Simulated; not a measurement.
# CaP at 2 levels of theory: results, times and hardware

The system is a crystal of composition CaP. A relaxation of cell and atoms at the r²SCAN level (2 atoms, 16×16×16 k mesh) took 38 s, on 1 thread of a virtual AMD Turin (Zen 5).

Starting cell: 2 atoms, space group Fm-3m, edges of 4.102 Å, angles of 60°, 24.40 Å³ per atom. Relaxations of cell and atoms, run with an electronic-structure code. Settings: a 16×16×16 k mesh; no spin polarisation.

| Method | Basis | Relaxed volume (Å³/atom) | Gap (eV) | Wall time | Hardware |
| --- | --- | --- | --- | --- | --- |
| PBE | PAW, 420 eV | 25.03 | none | 17 s | 1 thread, Arm Neoverse V2 |
| r²SCAN | PAW, 500 eV | 25.02 | none | 38 s | 1 thread, virtual AMD Turin (Zen 5) |

No ratio is drawn from the two times, since the runs differ in hardware and settings.

The r²SCAN run was launched with `dft run input.yaml --threads 1 --pin off --max-ram 3072MiB --backend cpu --events-out ev --progress --plain --runs-dir out`.

Times are wall-clock times, each measured once on a shared host, where other jobs can slow it. The times of the program are those of a development build of December 2026. The results hold for the settings shown, and need not be converged.
